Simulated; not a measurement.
# Timings for C3H7AlOS: r²SCAN, CCSD(T) and more

C3H7AlOS has 13 atoms, and is taken here as neutral and with spin multiplicity 1. A run at the CCSD(T)/def2-SVP level (127 basis functions) needed 20 s, on 2 threads of an Arm Neoverse V1.

Neighbour distances include: Al–S 2.19 Å, Al–O 1.72 Å, Al–C 1.94 Å, C–O 1.34 Å. Single points, run with an electronic-structure code. Each one ran with 2 threads of an Arm Neoverse V1.

| Method | Basis | Energy (hartree) | Correlation energy (hartree) | Wall time | Notes |
| --- | --- | --- | --- | --- | --- |
| MP2 | def2-TZVPP (306 functions) | −833.16519 | −0.98566 | 11 s | 14 frozen orbitals |
| CCSD(T) | def2-SVP (127 functions) | −832.60192 | −0.86883 | 20 s | 14 frozen orbitals |

No cost ratio is given, since the runs differ in settings.

Another geometry was used too. Neighbour distances include: Al–S 2.21 Å, Al–O 1.66 Å, Al–C 1.98 Å, C–O 1.35 Å. Single point, run with an electronic-structure code. Settings: def2-SVP (127 functions); no search from other starts. r²SCAN-D4 took 2.7 s on 2 threads of an Arm Neoverse V1. Result: energy −833.94730 hartree, HOMO–LUMO gap 5.21 eV.

The CCSD(T)/def2-SVP run was launched with `dft run input.yaml --threads 2 --pin off --max-ram 5220MiB --events-out events.jsonl --progress --plain --runs-dir runs`.

Times are wall-clock times, each measured once on a shared host, where other jobs can slow it. The times of the program are those of a development build of December 2026. Unless noted, its times include a search for a lower state from other starts. The results hold for the settings shown, and need not be converged.
